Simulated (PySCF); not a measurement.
The cost of calculations on C5H7Cl3

C5H7Cl3 (SMILES CCC=CC(Cl)(Cl)Cl) has 15 atoms, and is taken here as neutral and with spin multiplicity 1. An NMR calculation at the PBE0/pcSseg-1 level (192 basis functions) took 29 s in PySCF, on 1 thread of an Arm Neoverse V1.

Neighbour distances: C–Cl 1.78 to 1.79 Å, C–C 1.33 to 1.53 Å, C–H 1.08 to 1.09 Å. NMR calculations, run with PySCF 2.14.0 (with in-house routines). Settings: density fitting.

Method   Basis                     Mean C shielding (ppm)  Mean H shielding (ppm)  HOMO–LUMO gap (eV)  Wall time  Hardware                   Notes
HCTH407  pcseg-1 (159 functions)   99.6                    28.76                   4.61                27 s       1 thread, Arm Neoverse V2
PBE0     pcSseg-1 (192 functions)  95.4                    28.64                   6.70                29 s       1 thread, Arm Neoverse V1  also field gradients

No cost ratio is given, since the runs differ in hardware and settings.

Each time is the wall time of a single run on a host shared with other jobs, which makes it rough. Results belong to these settings; their convergence is not shown here.
